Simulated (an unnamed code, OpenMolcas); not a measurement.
# What B3LYP cost for C4H10S

C4H10S has 15 atoms, and is taken here with a charge of −1 and with spin multiplicity 2. A run at the B3LYP-D4/cc-pVTZ-DK level (294 basis functions) took 14 s in the unnamed code, on 4 threads of an Intel Xeon.

Neighbour distances: C–S 1.86 Å, C–C 1.52 Å, S–H 1.33 Å, C–H 1.09 Å. Single point, computed with OpenMolcas 26.06. Settings: 6-311++G** (188 functions); unrestricted; RICD fitting; TPSSh. Result: energy −556.70662 hartree.

The highest filled level lies above zero in at least one run, where the extra charge is then held only by the finite basis.

Another geometry was used too. Neighbour distances: C–S 1.88 Å, C–C 1.48 to 1.55 Å, S–H 1.30 Å, C–H 1.03 to 1.17 Å. The geometry need not be a minimum. Single point with forces, run with the unnamed code. Settings: cc-pVTZ-DK (294 functions); unrestricted; density fitting. B3LYP-D4 took 14 s on 4 threads of an Intel Xeon. Result: energy −557.83232 hartree.

The B3LYP-D4/cc-pVTZ-DK run was launched with `dft run in.yaml --threads 4 --pin off --events-out ev --progress --plain --max-ram 10444MiB`.

Each time is the wall time of a single run on a shared host, where other jobs can slow it. The times of the unnamed code are those of a development build of December 2026. Unless noted, its times include a search for a lower state from other starts. The results hold for the settings shown, and need not be converged.
